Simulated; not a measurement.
# CH6AlBS2 at 11 levels of theory: results, times and hardware

CH6AlBS2 has 11 atoms, and is taken here as neutral and with spin multiplicity 1. A run at the CCSD(T)/def2-TZVPP level (272 basis functions) finished in 2.0 min, on 4 threads of an Arm Neoverse V2.

Neighbour distances include: S–S 2.08 Å, Al–S 2.34 Å, B–S 1.89 to 2.12 Å, Al–B 2.05 Å. No bond of normal length joins CH4AlBS2, H and H, which come within 0.78 Å. Single points, computed with an electronic-structure code. Hardware for each run: 4 threads of an Arm Neoverse V2.

| Method | Basis | Energy (hartree) | Correlation energy (hartree) | HOMO–LUMO gap (eV) | Dipole (D) | Wall time | Notes |
| --- | --- | --- | --- | --- | --- | --- | --- |
| LDA | def2-TZVPP (272 functions) | −1100.96843 | – | 2.75 | – | 1.5 s |  |
| BLYP-D4 | def2-TZVPP (272 functions) | −1105.40950 | – | 2.84 | – | 2.5 s |  |
| B97M-V | def2-TZVPP (272 functions) | −1105.19176 | – | 3.33 | – | 10 s |  |
| r²SCAN-D4 | def2-TZVPP (272 functions) | −1105.31457 | – | 3.20 | 1.93 | 6.0 s | also forces |
| CAM-B3LYP-D4 | def2-TZVPP (272 functions) | −1105.41181 | – | 7.15 | – | 4.2 s |  |
| HSE06-D4 | def2-TZVPP (272 functions) | −1104.94150 | – | 4.06 | – | 3.9 s |  |
| PBE0-D4 | def2-TZVPP (272 functions) | −1104.96735 | – | 4.83 | – | 3.6 s |  |
| B2PLYP | def2-TZVPP (272 functions) | −1104.98923 | – | – | – | 6.5 s | 17 frozen orbitals |
| MP2 | def2-QZVPP (504 functions) | −1103.88236 | −0.80285 | – | – | 21 s | 17 frozen orbitals |
| RPA@PBE | def2-TZVPP (272 functions) | −1104.26541 | −1.28195 | – | – | 4.9 s | 17 frozen orbitals |
| CCSD(T) | def2-TZVPP (272 functions) | −1103.88661 | −0.83924 | – | – | 2.0 min | 17 frozen orbitals |

With matching settings and hardware, B2PLYP/def2-TZVPP took about 4.3 times as long as LDA/def2-TZVPP, RPA@PBE/def2-TZVPP about 3.2 times and CCSD(T)/def2-TZVPP about 80 times. No ratio to LDA/def2-TZVPP is drawn for r²SCAN-D4/def2-TZVPP or MP2/def2-QZVPP, since the runs differ in settings.

The CCSD(T)/def2-TZVPP run was launched with `dft run in.yaml --threads 4 --pin off --events-out ev --progress --plain --max-ram 10444MiB`.

Each time is the wall time of a single run on a shared host, where other jobs can slow it. The program was a development build of December 2026, and later builds may differ in speed. Unless noted, its times include a search for a lower state from other starts. The results hold for the settings shown, and need not be converged.
